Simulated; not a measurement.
# The cost of calculations on CH4NO2P

CH4NO2P (SMILES OC(O)=NP) has 9 atoms, and is taken here as neutral and with spin multiplicity 1. A run at the CCSD(T)/def2-TZVPP level (222 basis functions) needed 3.3 min, on 2 threads of an Arm Neoverse V1.

Neighbour distances include: P–N 1.71 Å, C–O 1.33 Å, C–N 1.28 Å, P–H 1.42 Å. Single points, run with an electronic-structure code. Each one ran with 2 threads of an Arm Neoverse V1.

| Method | Basis | Energy (hartree) | Correlation energy (hartree) | HOMO–LUMO gap (eV) | Dipole (D) | Wall time | Notes |
| --- | --- | --- | --- | --- | --- | --- | --- |
| LDA | def2-TZVPP (222 functions) | −584.06110 | – | 4.74 | – | 1.9 s |  |
| BLYP-D4 | def2-TZVPP (222 functions) | −587.14544 | – | 4.78 | – | 2.8 s |  |
| B97M-V | def2-TZVPP (222 functions) | −587.04136 | – | 5.40 | – | 16 s |  |
| r²SCAN-D4 | def2-TZVPP (222 functions) | −587.03690 | – | 5.44 | 0.82 | 7.5 s | also forces |
| HSE06-D4 | def2-TZVPP (222 functions) | −586.77626 | – | 6.19 | – | 4.3 s |  |
| LC-ωPBE | def2-TZVPP (222 functions) | −586.93032 | – | 11.87 | – | 3.8 s |  |
| PBE0-D4 | def2-TZVPP (222 functions) | −586.79478 | – | 6.97 | – | 4.5 s |  |
| PBE-QIDH | def2-TZVPP (222 functions) | −586.66512 | – | – | – | 8.5 s | 9 frozen orbitals |
| MP2 | def2-QZVPP (418 functions) | −586.30893 | −1.05717 | – | – | 29 s | 9 frozen orbitals |
| RPA@PBE | def2-TZVPP (222 functions) | −586.70871 | −1.54572 | – | – | 8.5 s | 9 frozen orbitals |
| CCSD(T) | def2-TZVPP (222 functions) | −586.27944 | −1.04897 | – | – | 3.3 min | 9 frozen orbitals |

With matching settings and hardware, PBE-QIDH/def2-TZVPP took about 4.5 times as long as LDA/def2-TZVPP, RPA@PBE/def2-TZVPP about 4.5 times and CCSD(T)/def2-TZVPP about 100 times. No ratio to LDA/def2-TZVPP is drawn for r²SCAN-D4/def2-TZVPP or MP2/def2-QZVPP, since the runs differ in settings.

The CCSD(T)/def2-TZVPP run was launched with `dft run in.yaml --threads 2 --pin off --events-out ev --progress --plain --max-ram 4352MiB`.

Each time is the wall time of a single run on a host shared with other jobs, which makes it rough. The program was a development build of December 2026, and later builds may differ in speed. Unless noted, its times include a search for a lower state from other starts. The results hold for the settings shown, and need not be converged.
